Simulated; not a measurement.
# The cost of calculations on CH3LiS

CH3LiS has 6 atoms, and is taken here as neutral and with spin multiplicity 1. A run at the CCSD(T)/def2-TZVPP level (134 basis functions) took 11 s, on 2 threads of an Arm Neoverse V1. Every run below took under a minute.

Neighbour distances include: C–S 1.86 Å, Li–S 2.32 Å, Li–C 1.92 Å, S–H 1.35 Å. Single points, computed with an electronic-structure code. Settings: def2-TZVPP (134 functions). Each run used 2 threads of an Arm Neoverse V1.

| Method | Energy (hartree) | Correlation energy (hartree) | HOMO–LUMO gap (eV) | Wall time | Notes |
| --- | --- | --- | --- | --- | --- |
| PBE-D4 | −445.37885 | – | – | 1.3 s |  |
| r²SCAN-D4 | −445.56930 | – | – | 3.0 s |  |
| B3LYP-D4 | −445.66218 | – | – | 1.9 s |  |
| PBE0-D4 | −445.42066 | – | 4.02 | 1.6 s |  |
| ωB97M-V | −445.57107 | – | – | 6.5 s |  |
| CCSD(T) | −445.04673 | −0.45547 | – | 11 s | 6 frozen orbitals |

At the same numerical settings on the same kind of machine, r²SCAN-D4 took about 2.3 times as long as PBE-D4, ωB97M-V about 5.0 times and CCSD(T) about 8.1 times.

The CCSD(T) run was launched with `dft run in.yaml --threads 2 --pin off --events-out ev --progress --plain --max-ram 4352MiB`.

Times are wall-clock times, each measured once on a host shared with other jobs, which makes it rough. The times of the program are those of a development build of December 2026. Unless noted, its times include a search for a lower state from other starts. Results belong to these settings; their convergence is not shown here.
